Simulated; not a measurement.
C2H8GeSi at 8 levels of theory: results, times and hardware

C2H8GeSi (SMILES C=[C]([SiH3])[GeH3]) has 12 atoms, and is taken here as neutral and with spin multiplicity 1. A run at the CCSD(T)/def2-TZVPP level (264 basis functions) finished in 3.4 min, on 4 threads of an Arm Neoverse V2. Every run below took under five minutes.

Neighbour distances include: Ge–C 1.95 Å, Si–C 1.86 Å, C–C 1.33 Å, Ge–H 1.54 Å. Single points, run with an electronic-structure code. Each one ran with 4 threads of an Arm Neoverse V2.

Method     Basis                       Energy (hartree)  Correlation energy (hartree)  HOMO–LUMO gap (eV)  Dipole (D)  Wall time  Notes
PBE-D4     def2-TZVPP (264 functions)  −2446.93739       –                             5.19                0.72        2.9 s      also forces
r²SCAN-D4  def2-TZVPP (264 functions)  −2447.43141       –                             5.60                0.76        6.0 s      also forces
B3LYP-D4   def2-TZVPP (264 functions)  −2447.61252       –                             6.86                0.75        6.0 s      also forces
PBE0-D4    def2-TZVPP (264 functions)  −2447.03665       –                             7.29                –           3.7 s
ωB97X-V    def2-TZVPP (264 functions)  −2447.26065       –                             11.83               –           9.0 s
B2PLYP     def2-TZVPP (264 functions)  −2446.94909       –                             –                   –           6.5 s      16 frozen orbitals
MP2        def2-QZVPP (513 functions)  −2445.76584       −1.01178                      –                   –           31 s       16 frozen orbitals
CCSD(T)    def2-TZVPP (264 functions)  −2445.49805       −0.79865                      –                   –           3.4 min    16 frozen orbitals

With matching settings and hardware, r²SCAN-D4/def2-TZVPP took about 2.1 times as long as PBE-D4/def2-TZVPP, and B3LYP-D4/def2-TZVPP about 2.1 times. No ratio to PBE-D4/def2-TZVPP is drawn for the other higher levels, since the runs differ in settings.

The CCSD(T)/def2-TZVPP run was launched with:
    dft run in.yaml --threads 4 --pin off --events-out ev --progress --plain --max-ram 10444MiB

Times are wall-clock times, each measured once on a host shared with other jobs, which makes it rough. The program was a development build of December 2026, and later builds may differ in speed. Unless noted, its times include a search for a lower state from other starts. Results belong to these settings; their convergence is not shown here.
